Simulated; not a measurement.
# What r²SCAN and CCSD(T) cost for C7H4ClF

C7H4ClF (SMILES C#CC(F)=C(C#C)CCl) has 13 atoms, and is taken here as neutral and with spin multiplicity 1. A run at the CCSD(T)/def2-SVP level (150 basis functions) took 1.9 min, on 2 threads of an AMD EPYC 7R43 (Zen 3).

Neighbour distances: C–Cl 1.82 Å, C–F 1.34 Å, C–C 1.23 to 1.50 Å, C–H 1.08 to 1.11 Å. Single points, run with an electronic-structure code. Each run used 2 threads of an AMD EPYC 7R43 (Zen 3).

| Method | Basis | Energy (hartree) | Correlation energy (hartree) | Wall time | Notes |
| --- | --- | --- | --- | --- | --- |
| MP2 | def2-TZVPP (346 functions) | −827.84355 | −1.51882 | 41 s | 13 frozen orbitals |
| CCSD(T) | def2-SVP (150 functions) | −827.05733 | −1.31387 | 1.9 min | 13 frozen orbitals |

No ratio is drawn from the two times, since the runs differ in settings.

Another geometry was used too. Neighbour distances: C–Cl 1.80 Å, C–F 1.35 Å, C–C 1.20 to 1.49 Å, C–H 1.05 to 1.09 Å. Single point, computed with an electronic-structure code. Settings: def2-SVP (150 functions); no search from other starts. r²SCAN-D4 took 4.2 s on 2 threads of an AMD EPYC 7R43 (Zen 3). Result: energy −828.37237 hartree, HOMO–LUMO gap 3.44 eV.

The CCSD(T)/def2-SVP run was launched with `dft run input.yaml --threads 2 --pin off --max-ram 5220MiB --events-out events.jsonl --progress --plain --runs-dir runs`.

Times are wall-clock times, each measured once on a shared host, where other jobs can slow it. The program was a development build of December 2026, and later builds may differ in speed. Unless noted, its times include a search for a lower state from other starts. Results belong to these settings; their convergence is not shown here.
